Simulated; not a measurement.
# C2H8LiNSi: results and run times by method

C2H8LiNSi has 13 atoms, and is taken here as neutral and with spin multiplicity 1. A run at the CCSD(T)/def2-SVP level (109 basis functions) finished in 11 s, on 2 threads of an Arm Neoverse V1. Every run below took under a minute.

Neighbour distances include: Si–N 1.70 Å, Si–C 1.89 to 1.93 Å, Li–Si 2.64 Å, Li–N 1.75 Å. Single points, run with an electronic-structure code. Each one ran with 2 threads of an Arm Neoverse V1.

| Method | Basis | Energy (hartree) | Correlation energy (hartree) | HOMO–LUMO gap (eV) | Dipole (D) | Wall time | Notes |
| --- | --- | --- | --- | --- | --- | --- | --- |
| PBE0 | def2-TZVPD (243 functions) | −432.60990 | – | 4.64 | 4.64 | 11 s | also forces |
| MP2 | def2-TZVPP (266 functions) | −432.09508 | −0.74890 | – | – | 8.4 s | 8 frozen orbitals |
| CCSD(T) | def2-SVP (109 functions) | −431.72837 | −0.64943 | – | – | 11 s | 8 frozen orbitals |

No ratio to PBE0/def2-TZVPD is drawn for MP2/def2-TZVPP or CCSD(T)/def2-SVP, since the runs differ in settings.

The CCSD(T)/def2-SVP run was launched with `dft run input.yaml --threads 2 --pin off --max-ram 4350MiB --events-out events.jsonl --progress --plain --runs-dir runs`.

Each time is the wall time of a single run on a shared host, where other jobs can slow it. The program was a development build of December 2026, and later builds may differ in speed. Unless noted, its times include a search for a lower state from other starts. Results belong to these settings; their convergence is not shown here.
